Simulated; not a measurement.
# What HF and r²SCAN cost for SnSiBrCl2

SnSiBrCl2 has 5 atoms, and is taken here with a charge of +1 and with spin multiplicity 1. A run at the r²SCAN-D4/def2-SVP level (112 basis functions) took 2.4 s, on 2 threads of an Intel Xeon Platinum 8259CL (Cascade Lake). Every run below took under ten seconds.

Neighbour distances: Sn–Br 2.51 Å, Sn–Cl 2.53 Å, Si–Cl 1.95 to 2.37 Å. Single points, run with an electronic-structure code. Each one ran with 2 threads of an Intel Xeon Platinum 8259CL (Cascade Lake).
- r²SCAN-D4 (def2-SVP, 112 functions; no search from other starts; core potential): 2.4 s; energy −3997.51127 hartree, HOMO–LUMO gap 3.33 eV
- HF (STO-3G, 72 functions): 1.1 s; energy −9702.71429 hartree

No ratio is drawn from the two times, since the runs differ in settings.

The r²SCAN-D4/def2-SVP run was launched with `dft run input.yaml --threads 2 --pin off --max-ram 4350MiB --events-out events.jsonl --progress --plain --runs-dir runs`.

Each time is the wall time of a single run on a host shared with other jobs, which makes it rough. The program was a development build of December 2026, and later builds may differ in speed. Unless noted, its times include a search for a lower state from other starts. The results hold for the settings shown, and need not be converged.
